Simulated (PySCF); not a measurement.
# What WP04 and PBE0 cost for C6H13As

C6H13As (SMILES C=CCC([AsH2])CC) has 20 atoms, and is taken here as neutral and with spin multiplicity 1. An NMR calculation at the PBE0/pcSseg-1 level (208 basis functions) took 50 s in PySCF, on 1 thread of an Arm Neoverse V1. Every run below took under a minute.

Neighbour distances: C–As 2.00 Å, C–C 1.33 to 1.54 Å, As–H 1.53 Å, C–H 1.09 to 1.11 Å. NMR calculations, computed with PySCF 2.14.0 (with in-house routines). Settings: pcSseg-1 (208 functions); density fitting. Each one ran with 1 thread of an Arm Neoverse V1.

| Method | Mean C shielding (ppm) | Mean H shielding (ppm) | HOMO–LUMO gap (eV) | Wall time | Notes |
| --- | --- | --- | --- | --- | --- |
| PBE0 | 116.6 | 28.56 | 7.26 | 50 s | continuum solvent, chloroform; also field gradients |
| WP04 | 104.3 | 29.09 | 6.36 | 46 s |  |

No ratio is drawn from the two times, since the runs differ in settings.

Each time is the wall time of a single run on a shared host, where other jobs can slow it. The results hold for the settings shown, and need not be converged.
